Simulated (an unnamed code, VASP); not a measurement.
# The cost of calculations on GaAl3N4

The system is a crystal of composition GaAl3N4. A relaxation of cell and atoms at the r²SCAN+rVV10 level (8 atoms, 6×6×6 k mesh) took 16 min in VASP, with 1 MPI rank on an Intel Xeon.

Starting cell: 8 atoms, space group I-43m, edges of 4.576 Å, angles of 109.5°, 9.22 Å³ per atom. Relaxation of cell and atoms, run with VASP 6.6.1. Settings: plane waves to 660 eV with PAW (Al, Ga_d, N); a 6×6×6 k mesh; no spin polarisation. r²SCAN+rVV10 took 16 min with 1 MPI rank on an Intel Xeon. Result: relaxed volume 9.15 Å³/atom, gap 1.80 eV.

The time of r²SCAN+rVV10 includes a first relaxation with PBE, which took 5.6 min.

Starting cell: 8 atoms, space group P1, edges of 4.574, 4.600 and 4.552 Å, angles of 109.8°, 108.3° and 109.9°, 9.26 Å³ per atom. Relaxation of cell and atoms, computed with the unnamed code. Settings: plane waves to 420 eV with PAW; a 6×6×6 k mesh; no spin polarisation; PBEsol. Result: relaxed volume 8.57 Å³/atom, gap 2.39 eV.

Each step of the r²SCAN+rVV10 run was launched with `mpirun -np 1 vasp_std > vasp.out`.

Each time is the wall time of a single run on a host shared with other jobs, which makes it rough. Gaps are read on the k mesh, which can miss the band edges. The results hold for the settings shown, and need not be converged.
